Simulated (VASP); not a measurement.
# What LDA and r²SCAN cost for MgFeSi2O6

The system is a crystal of composition MgFeSi2O6. A run at the r²SCAN level (20 atoms, 4×4×5 k mesh) finished in 98 min in VASP, with 1 MPI rank on an Intel Xeon.

Cell: 20 atoms, space group C2/c, edges of 6.753, 6.753 and 5.314 Å, angles of 103.3°, 103.3° and 86.5°, 11.48 Å³ per atom. Single points with forces, stress, populations and field gradients, run with VASP 6.6.1. Settings: a 4×4×5 k mesh; spin-polarised.

| Method | Basis | Gap (eV) | Pressure (GPa) | Largest force (eV/Å) | Net moment (μB) | Wall time | Hardware | Notes |
| --- | --- | --- | --- | --- | --- | --- | --- | --- |
| LDA+U | PAW (Fe, Mg, O, Si), 520 eV | 2.51 | −8.9 | 0.273 | 8.00 | 14 min | 4 MPI ranks, Intel Xeon Platinum 8259CL (Cascade Lake) | U = 4 eV on Fe |
| r²SCAN | PAW (Fe, Mg, O, Si), 580 eV | 0.95 | −5.6 | 0.219 | 8.00 | 98 min | 1 MPI rank, Intel Xeon |  |

No ratio is drawn from the two times, since the runs differ in hardware and settings. The time of r²SCAN includes a first step with PBE, which took 30 min. A busy host probably lengthened the run of LDA+U.

Each step of the r²SCAN run was launched with `mpirun -np 1 vasp_std > vasp.out`.

Each time is the wall time of a single run on a host shared with other jobs, which makes it rough. Gaps are read on the k mesh, which can miss the band edges. The results hold for the settings shown, and need not be converged.
